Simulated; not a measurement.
# Sr7Hf8GaO24: results and run times by method

The system is a supercell of composition Sr7Hf8GaO24. A run at the HSE06 level (40 atoms, 1×1×1 shifted k mesh) needed 5.3 min, on 7 threads of an Arm Neoverse V2.

Starting cell: 40 atoms, edges of 8.211 Å, angles of 90°, 13.84 Å³ per atom. Relaxation of the atoms, computed with an electronic-structure code. Further output: populations. Settings: plane waves to 420 eV with PAW; a 1×1×1 shifted k mesh; spin-polarised; symmetry off. PBEsol took 4.7 min on 7 threads of an Arm Neoverse V2. Result: gap 0.89 eV, net moment 1.00 μB.

Cell: 40 atoms, edges of 8.211 Å, angles of 90°, 13.84 Å³ per atom. Its atoms' positions may differ from those above. Single point with forces, populations and analysis of states, run with an electronic-structure code. Settings: plane waves to 420 eV with PAW; a 1×1×1 shifted k mesh; spin-polarised; symmetry off. HSE06 took 5.3 min on 7 threads of an Arm Neoverse V2. Result: gap 2.21 eV, largest force 0.346 eV/Å, net moment 1.00 μB.

The HSE06 run was launched with `dft run in.yaml --threads 7 --pin off --max-ram 13300MiB --runs-dir r --events-out ev --progress --plain`.

Times are wall-clock times, each measured once on a host shared with other jobs, which makes it rough. The times of the program are those of a development build of December 2026. With spin, its times can include a search for a lower state. Gaps lie between the cell's highest filled and lowest empty level on the k mesh. The 1×1×1 mesh is coarse, and a denser one would cost more. Results belong to these settings; their convergence is not shown here.
